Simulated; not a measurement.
# NaSiNH3 at 6 levels of theory: results, times and hardware

NaSiNH3 has 6 atoms, and is taken here as neutral and with spin multiplicity 2. A run at the CCSD(T)/def2-TZVPP level (147 basis functions) finished in 77 s, on 2 threads of an Arm Neoverse V2.

Neighbour distances include: Na–Si 2.85 Å, Si–N 1.69 Å, Na–N 2.20 Å, Si–H 1.50 Å. Single points, computed with an electronic-structure code. Settings: def2-TZVPP (147 functions); unrestricted. Each one ran with 2 threads of an Arm Neoverse V2.

| Method | Energy (hartree) | Correlation energy (hartree) | Wall time | Notes |
| --- | --- | --- | --- | --- |
| PBE-D4 | −508.01981 | – | 2.8 s |  |
| r²SCAN-D4 | −508.26567 | – | 7.0 s |  |
| B3LYP-D4 | −508.39391 | – | 3.4 s |  |
| PBE0-D4 | −508.06188 | – | 3.2 s |  |
| ωB97M-V | −508.28350 | – | 13 s |  |
| CCSD(T) | −507.54044 | −0.54921 | 77 s | 7 frozen orbitals |

No ratio to PBE-D4 is drawn for the higher levels, because of different settings or searches for a lower state.

The CCSD(T) run was launched with `dft run in.yaml --threads 2 --pin off --events-out ev --progress --plain --max-ram 4352MiB`.

Each time is the wall time of a single run on a shared host, where other jobs can slow it. The program was a development build of December 2026, and later builds may differ in speed. Unless noted, its times include a search for a lower state from other starts. The results hold for the settings shown, and need not be converged.
